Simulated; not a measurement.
# Timings for Pr4RuFe3As4O4: PBE, r²SCAN and more

The system is a crystal of composition Pr4RuFe3As4O4. A run at the r²SCAN level (16 atoms, 4×2×2 k mesh) finished in 20 min, on 4 threads of an AMD EPYC (Zen 3).

Cell: 16 atoms, space group Pmm2, edges of 4.003, 8.006 and 8.634 Å, angles of 90°, 17.29 Å³ per atom. Single points with forces, stress and populations, computed with an electronic-structure code. Settings: a 4×2×2 k mesh; spin-polarised.

| Method | Basis | Gap (eV) | Pressure (GPa) | Net moment (μB) | Wall time | Hardware | Notes |
| --- | --- | --- | --- | --- | --- | --- | --- |
| PBE+U | PAW, 420 eV | none | 8.3 | 16.80 | 12 min | 4 threads, Intel Xeon at 2.5 GHz (Skylake/Cascade Lake) | U = 5.3 eV on Fe, 6 eV on Pr |
| PBEsol+U | PAW, 420 eV | none | 4.0 | 17.32 | 13 min | 4 threads, Intel Xeon at 2.5 GHz (Skylake/Cascade Lake) | U = 5.3 eV on Fe, 6 eV on Pr |
| r²SCAN | PAW, 500 eV | none | 0.3 | 15.55 | 20 min | 4 threads, AMD EPYC (Zen 3) |  |

No ratio to PBE+U is drawn for r²SCAN, since the runs differ in hardware and settings.

The r²SCAN run was launched with `dft run input.yaml --threads 4 --pin off --max-ram 10240MiB --backend cpu --events-out ev --progress --plain --runs-dir out`.

Each time is the wall time of a single run on a shared host, where other jobs can slow it. The program was a development build of December 2026, and later builds may differ in speed. Some runs may not have reached the lowest state. The results hold for the settings shown, and need not be converged.
